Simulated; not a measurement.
# C2H3AlBNa at 2 levels of theory: results, times and hardware

C2H3AlBNa has 8 atoms, and is taken here as neutral and with spin multiplicity 1. A run at the r²SCAN-D4/def2-SVP level (90 basis functions) finished in 6.6 s, on 1 thread of an Arm Neoverse V1.

Neighbour distances include: Na–Al 3.24 Å, Al–C 1.93 Å, Na–C 2.46 Å, C–C 1.30 Å. Single points, run with an electronic-structure code. Each run used 1 thread of an Arm Neoverse V1.
- r²SCAN-D4 (def2-SVP, 90 functions; no search from other starts): 6.6 s; energy −507.10927 hartree
- HF (STO-3G, 36 functions): 0.30 s; energy −499.56694 hartree

No ratio is drawn from the two times, since the runs differ in settings.

The r²SCAN-D4/def2-SVP run was launched with `dft run input.yaml --threads 1 --pin off --max-ram 2610MiB --events-out events.jsonl --progress --plain --runs-dir runs`.

Times are wall-clock times, each measured once on a shared host, where other jobs can slow it. The times of the program are those of a development build of December 2026. Unless noted, its times include a search for a lower state from other starts. The results hold for the settings shown, and need not be converged.
